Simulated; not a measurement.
# What PBE and HSE06 cost for Cs2NaYF6

The system is a crystal of composition Cs2NaYF6. A run at the HSE06 level (10 atoms, 4×4×4 k mesh) needed 70 s, on one NVIDIA H100 GPU and 2 threads of an AMD EPYC 7R13 (Zen 3). Every run below took under five minutes.

Cell: 10 atoms, space group Fm-3m, edges of 6.383 Å, angles of 60°, 18.39 Å³ per atom. Single points with forces and stress, run with an electronic-structure code. Settings: no spin polarisation.

| Method | Basis | k mesh | Gap (eV) | Pressure (GPa) | Largest force (eV/Å) | Wall time | Hardware | Notes |
| --- | --- | --- | --- | --- | --- | --- | --- | --- |
| PBE | PAW, 420 eV | 6×6×6 | 7.23 | 2.1 | 0.030 | 7.1 s | 2 threads, AMD EPYC 7R13 (Zen 3) | also bands on a path and fields on a grid |
| r²SCAN | PAW, 500 eV | 4×4×4 | 8.09 | 0.0 | 0.000 | 5.1 s | 2 threads, Arm Neoverse V2 |  |
| HSE06 | PAW, 420 eV | 4×4×4 | 9.30 | 0.8 | 0.123 | 70 s | 1 × NVIDIA H100 + 2 threads, AMD EPYC 7R13 (Zen 3) | also bands on a path and fields on a grid |
| PBE0 | PAW, 420 eV | 4×4×4 | 10.06 | 0.7 | 0.121 | 51 s | 1 × NVIDIA H100 + 2 threads, AMD EPYC 7R13 (Zen 3) | also bands on a path |

No ratio to PBE is drawn for r²SCAN, HSE06 or PBE0, since the runs differ in hardware and settings.

Starting cell: 10 atoms, space group Fm-3m, edges of 6.507 Å, angles of 60°, 19.49 Å³ per atom. Relaxation of cell and atoms, computed with an electronic-structure code. Settings: plane waves to 500 eV with PAW; a 4×4×4 k mesh; no spin polarisation. r²SCAN took 16 s on 2 threads of an AMD EPYC 7R13 (Zen 3). Result: relaxed volume 18.39 Å³/atom, gap 8.09 eV.

The r²SCAN (relaxation) run was launched with `dft run input.yaml --threads 2 --pin off --max-ram 20275MiB --backend cpu --events-out ev --progress --plain --runs-dir out`.

Times are wall-clock times, each measured once on a host shared with other jobs, which makes it rough. Other jobs may have used the GPU too. The times of the program are those of a development build of December 2026. Gaps are read on the k mesh, which can miss the band edges. The results hold for the settings shown, and need not be converged.
